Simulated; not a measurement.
# C4H5ClOSi at 3 levels of theory: results, times and hardware

C4H5ClOSi (SMILES [SiH3]c1coc(Cl)c1) has 12 atoms, and is taken here as neutral and with spin multiplicity 1. A run at the CCSD(T)/def2-SVP level (131 basis functions) finished in 45 s, on 2 threads of an Intel Xeon at 2.5 GHz (Skylake/Cascade Lake).

Neighbour distances include: C–Cl 1.71 Å, Si–C 1.87 Å, C–O 1.35 to 1.36 Å, C–C 1.36 to 1.45 Å. Single points, computed with an electronic-structure code. Each run used 2 threads of an Intel Xeon at 2.5 GHz (Skylake/Cascade Lake).

| Method | Basis | Energy (hartree) | Correlation energy (hartree) | Wall time | Notes |
| --- | --- | --- | --- | --- | --- |
| MP2 | def2-TZVPP (309 functions) | −978.92308 | −1.17395 | 36 s | 15 frozen orbitals |
| CCSD(T) | def2-SVP (131 functions) | −978.24924 | −1.02296 | 45 s | 15 frozen orbitals |

No ratio is drawn from the two times, since the runs differ in settings.

Another geometry was used too. Neighbour distances include: C–Cl 1.70 Å, Si–C 1.87 Å, C–O 1.35 Å, C–C 1.36 to 1.43 Å. Single point, computed with an electronic-structure code. Settings: def2-SVP (131 functions); no search from other starts. r²SCAN-D4 took 5.7 s on 2 threads of an Intel Xeon at 2.5 GHz (Skylake/Cascade Lake). Result: energy −979.72762 hartree, HOMO–LUMO gap 4.78 eV.

The CCSD(T)/def2-SVP run was launched with `dft run input.yaml --threads 2 --pin off --max-ram 5220MiB --events-out events.jsonl --progress --plain --runs-dir runs`.

Each time is the wall time of a single run on a shared host, where other jobs can slow it. The times of the program are those of a development build of December 2026. Unless noted, its times include a search for a lower state from other starts. The results hold for the settings shown, and need not be converged.
